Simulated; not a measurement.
# How long does CCSD(T) take for P4?

P4 has 4 atoms, and is taken here with a charge of +1 and with spin multiplicity 2. A run at the CCSD(T)/def2-TZVPP level (168 basis functions) needed 29 s, on 4 threads of an Intel Xeon at 2.8 GHz, building on an earlier run. Every run below took under a minute.

Neighbour distances: P–P 1.98 to 2.15 Å. Single points, computed with an electronic-structure code. Settings: unrestricted; no search from other starts; started from an earlier run. Hardware for each run: 4 threads of an Intel Xeon at 2.8 GHz.

| Method | Basis | Energy (hartree) | Correlation energy (hartree) | Wall time | Notes |
| --- | --- | --- | --- | --- | --- |
| PBE-D4 | def2-TZVP (148 functions) | −1364.52472 | – | 1.5 s | also forces |
| r²SCAN-D4 | def2-TZVP (148 functions) | −1365.02779 | – | 3.0 s |  |
| B3LYP-D4 | def2-TZVP (148 functions) | −1365.20003 | – | 2.6 s |  |
| PBE0-D4 | def2-TZVP (148 functions) | −1364.61662 | – | 3.0 s |  |
| r²SCANh-D4 | def2-TZVP (148 functions) | −1365.01524 | – | 4.9 s |  |
| CCSD(T) | def2-TZVPP (168 functions) | −1363.28356 | −0.59594 | 29 s | 20 frozen orbitals |

No ratio to PBE-D4/def2-TZVP is drawn for the higher levels, since the runs differ in settings. ⟨S²⟩ of the unrestricted determinant reaches 1.63, against 0.75 for a pure spin state. The T1 diagnostic reaches 0.079, so coupled cluster is less dependable here than usual.

The CCSD(T)/def2-TZVPP run was launched with `dft run in.yaml --threads 4 --pin off --events-out ev --progress --plain --max-ram 3916MiB`.

Times are wall-clock times, each measured once on a host shared with other jobs, which makes it rough. The program was a development build of December 2026, and later builds may differ in speed. The results hold for the settings shown, and need not be converged.
